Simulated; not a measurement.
# How long does r²SCAN take for C2H8OSn?

C2H8OSn has 12 atoms, and is taken here as neutral and with spin multiplicity 1. A run at the r²SCAN-D4/def2-SVP level (108 basis functions) finished in 1.8 s, on 2 threads of an Arm Neoverse V1. Every run below took under ten seconds.

Neighbour distances include: Sn–C 2.26 Å, C–C 1.33 Å, Sn–H 1.87 Å, O–H 0.96 Å. No bond of normal length joins C2H4Sn, H2O, H and H, which come within 0.80 Å. Single points, computed with an electronic-structure code. Each run used 2 threads of an Arm Neoverse V1.

| Method | Basis | Energy (hartree) | Wall time | Notes |
| --- | --- | --- | --- | --- |
| r²SCAN-D4 | def2-SVP (108 functions) | −370.32462 | 1.8 s | no search from other starts; core potential |
| HF | STO-3G (50 functions) | −6116.42258 | 0.48 s |  |

No cost ratio is given, since the runs differ in settings.

The r²SCAN-D4/def2-SVP run was launched with `dft run input.yaml --threads 2 --pin off --max-ram 4350MiB --events-out events.jsonl --progress --plain --runs-dir runs`.

Times are wall-clock times, each measured once on a host shared with other jobs, which makes it rough. The program was a development build of December 2026, and later builds may differ in speed. Unless noted, its times include a search for a lower state from other starts. Results belong to these settings; their convergence is not shown here.
